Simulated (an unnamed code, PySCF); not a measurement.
# How long does CCSD(T) take for C4H11BO2?

C4H11BO2 (SMILES CCCCB(O)O) has 18 atoms, and is taken here as neutral and with spin multiplicity 1. A run at the CCSD(T)/def2-SVP level (153 basis functions) took 41 s in the unnamed code, on 4 threads of an Arm Neoverse V1.

Neighbour distances include: B–O 1.36 to 1.37 Å, C–C 1.52 to 1.53 Å, B–C 1.58 Å, O–H 0.96 Å. Single points, computed with the unnamed code. Each run used 4 threads of an Arm Neoverse V1.

| Method | Basis | Energy (hartree) | Correlation energy (hartree) | Wall time | Notes |
| --- | --- | --- | --- | --- | --- |
| MP2 | def2-TZVPP (371 functions) | −333.83183 | −1.28098 | 9.3 s | 7 frozen orbitals |
| CCSD(T) | def2-SVP (153 functions) | −333.30292 | −1.13269 | 41 s | 7 frozen orbitals |

No ratio is drawn from the two times, since the runs differ in settings.

Another geometry was used too. Neighbour distances include: B–O 1.37 Å, C–C 1.52 to 1.53 Å, B–C 1.57 Å, O–H 0.96 Å. NMR calculation, computed with PySCF 2.14.0 (with in-house routines). Settings: pcSseg-1 (174 functions); density fitting; WP04. Result: mean C shielding 147.6 ppm, mean H shielding 30.30 ppm, HOMO–LUMO gap 8.64 eV.

Another geometry was used too. Neighbour distances include: B–O 1.35 to 1.36 Å, C–C 1.52 to 1.53 Å, B–C 1.60 Å, O–H 0.96 Å. Single point, run with the unnamed code. Settings: def2-SVP (153 functions); no search from other starts. r²SCAN-D4 took 1.9 s on 4 threads of an Arm Neoverse V1. Result: energy −334.02978 hartree.

The CCSD(T)/def2-SVP run was launched with `dft run input.yaml --threads 4 --pin off --max-ram 7830MiB --events-out events.jsonl --progress --plain --runs-dir runs`.

Each time is the wall time of a single run on a shared host, where other jobs can slow it. The times of the unnamed code are those of a development build of December 2026. Unless noted, its times include a search for a lower state from other starts. Results belong to these settings; their convergence is not shown here.
